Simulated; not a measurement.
# How long does r²SCAN take for CH2ClSi2?

CH2ClSi2 (SMILES [Si]#C[SiH2]Cl) has 6 atoms, and is taken here as neutral and with spin multiplicity 2. A run at the r²SCAN-D4/def2-SVP level (78 basis functions) finished in 8.1 s, on 1 thread of an Arm Neoverse V1.

Neighbour distances: Si–Cl 2.08 Å, Si–C 1.74 to 1.83 Å, Si–H 1.47 Å. Single points, computed with an electronic-structure code. Settings: unrestricted. Each one ran with 1 thread of an Arm Neoverse V1.

| Method | Basis | Energy (hartree) | Wall time | Notes |
| --- | --- | --- | --- | --- |
| r²SCAN-D4 | def2-SVP (78 functions) | −1077.94415 | 8.1 s | no search from other starts |
| HF | STO-3G (34 functions) | −1064.27835 | 2.5 s |  |

No ratio is drawn from the two times, since the runs differ in settings. ⟨S²⟩ of the unrestricted determinant reaches 1.44, against 0.75 for a pure spin state.

The r²SCAN-D4/def2-SVP run was launched with `dft run input.yaml --threads 1 --pin off --max-ram 2610MiB --events-out events.jsonl --progress --plain --runs-dir runs`.

Times are wall-clock times, each measured once on a host shared with other jobs, which makes it rough. The times of the program are those of a development build of December 2026. Unless noted, its times include a search for a lower state from other starts. Results belong to these settings; their convergence is not shown here.
